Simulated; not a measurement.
# What r²SCAN and PBE0 cost for AlBNH

AlBNH (SMILES B=[N][Al]) has 4 atoms, and is taken here as neutral and with spin multiplicity 3, which need not be its ground state. A run at the PBE0/def2-TZVPD level (126 basis functions) needed 4.5 s, on 1 thread of an Intel Xeon Platinum 8488C (Sapphire Rapids). Every run below took under ten seconds.

Neighbour distances: Al–N 1.80 Å, B–N 1.26 Å, B–H 1.17 Å. Single point, computed with an electronic-structure code. Settings: def2-TZVPD (126 functions); unrestricted. PBE0 took 4.5 s on 1 thread of an Intel Xeon Platinum 8488C (Sapphire Rapids). Result: energy −322.37868 hartree.

Another geometry was used too. Neighbour distances: Al–N 1.79 Å, B–N 1.27 Å, B–H 1.14 Å. Single point, computed with an electronic-structure code. Settings: def2-SVP (51 functions); unrestricted; no search from other starts. r²SCAN-D4 took 7.5 s on 1 thread of an Intel Xeon Platinum 8488C (Sapphire Rapids). Result: energy −322.34692 hartree.

The PBE0/def2-TZVPD run was launched with `dft run input.yaml --threads 1 --pin off --max-ram 2610MiB --events-out events.jsonl --progress --plain --runs-dir runs`.

Times are wall-clock times, each measured once on a shared host, where other jobs can slow it. The program was a development build of December 2026, and later builds may differ in speed. Unless noted, its times include a search for a lower state from other starts. Results belong to these settings; their convergence is not shown here.
